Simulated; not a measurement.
# Timings for CH6SiTe: BLYP, CCSD(T) and more

CH6SiTe (SMILES [SiH3]C[TeH]) has 9 atoms, and is taken here as neutral and with spin multiplicity 1. A run at the CCSD(T)/def2-TZVPP level (207 basis functions) needed 2.1 min, on 2 threads of an Arm Neoverse V1.

Neighbour distances include: C–Te 2.15 Å, Si–C 1.87 Å, Te–H 1.66 Å, Si–H 1.49 Å. Single points, run with an electronic-structure code. Settings: core potential. Each run used 2 threads of an Arm Neoverse V1.

| Method | Basis | Energy (hartree) | Correlation energy (hartree) | HOMO–LUMO gap (eV) | Dipole (D) | Wall time | Notes |
| --- | --- | --- | --- | --- | --- | --- | --- |
| BLYP-D4 | def2-TZVPP (207 functions) | −599.16928 | – | 3.45 | – | 2.8 s |  |
| revPBE-D4 | def2-TZVPP (207 functions) | −599.23292 | – | 3.55 | – | 2.8 s |  |
| B97M-V | def2-TZVPP (207 functions) | −599.15890 | – | 3.91 | – | 14 s |  |
| r²SCAN-D4 | def2-TZVPP (207 functions) | −599.29311 | – | 3.96 | 1.15 | 6.0 s | also forces |
| BHLYP-D4 | def2-TZVPP (207 functions) | −599.16664 | – | 7.10 | – | 5.5 s |  |
| HSE06-D4 | def2-TZVPP (207 functions) | −599.07045 | – | 4.61 | – | 4.1 s |  |
| PBE0-D4 | def2-TZVPP (207 functions) | −599.08229 | – | 5.37 | – | 3.9 s |  |
| PBE-QIDH | def2-TZVPP (207 functions) | −598.82432 | – | – | – | 7.5 s | 10 frozen orbitals |
| MP2 | def2-QZVPP (389 functions) | −598.28058 | −0.95873 | – | – | 23 s | 10 frozen orbitals |
| RPA@PBE | def2-TZVPP (207 functions) | −598.44769 | −1.18011 | – | – | 7.0 s | 10 frozen orbitals |
| CCSD(T) | def2-TZVPP (207 functions) | −598.12558 | −0.81688 | – | – | 2.1 min | 10 frozen orbitals |

On like hardware and at like settings, PBE-QIDH/def2-TZVPP took about 2.7 times as long as BLYP-D4/def2-TZVPP, RPA@PBE/def2-TZVPP about 2.5 times and CCSD(T)/def2-TZVPP about 46 times. No ratio to BLYP-D4/def2-TZVPP is drawn for r²SCAN-D4/def2-TZVPP or MP2/def2-QZVPP, since the runs differ in settings.

The CCSD(T)/def2-TZVPP run was launched with `dft run in.yaml --threads 2 --pin off --events-out ev --progress --plain --max-ram 4352MiB`.

Times are wall-clock times, each measured once on a shared host, where other jobs can slow it. The program was a development build of December 2026, and later builds may differ in speed. Unless noted, its times include a search for a lower state from other starts. Results belong to these settings; their convergence is not shown here.
